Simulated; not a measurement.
# The cost of calculations on SiH2OCl

SiH2OCl has 5 atoms, and is taken here with a charge of +1 and with spin multiplicity 1. A run at the CCSD(T)/def2-TZVPP level (143 basis functions) took 4.5 s, on 2 threads of an Intel Xeon 6975P-C (Granite Rapids). Every run below took under ten seconds.

Neighbour distances: Si–Cl 2.64 Å, Si–O 1.54 Å, Cl–H 1.28 Å, O–H 0.96 Å. Single points, run with an electronic-structure code. Hardware for each run: 2 threads of an Intel Xeon 6975P-C (Granite Rapids).

| Method | Basis | Energy (hartree) | HOMO–LUMO gap (eV) | Wall time | Notes |
| --- | --- | --- | --- | --- | --- |
| r²SCAN-D4 | def2-SVP (60 functions) | −825.46260 | 4.94 | 0.44 s | no search from other starts |
| HF | STO-3G (25 functions) | −814.99481 | – | 0.06 s |  |

No ratio is drawn from the two times, since the runs differ in settings.

Another geometry was used too. Neighbour distances: Si–Cl 2.63 Å, Si–O 1.56 Å, Cl–H 1.29 Å, O–H 0.96 Å. Single point, run with an electronic-structure code. Settings: def2-TZVPP (143 functions). CCSD(T) (11 frozen orbitals) took 4.5 s on 2 threads of an Intel Xeon 6975P-C (Granite Rapids). Result: energy −824.85880 hartree, correlation energy −0.57504 hartree.

The CCSD(T)/def2-TZVPP run was launched with `dft run input.yaml --threads 2 --pin off --max-ram 4350MiB --events-out events.jsonl --progress --plain --runs-dir runs`.

Times are wall-clock times, each measured once on a shared host, where other jobs can slow it. The program was a development build of December 2026, and later builds may differ in speed. Unless noted, its times include a search for a lower state from other starts. Results belong to these settings; their convergence is not shown here.
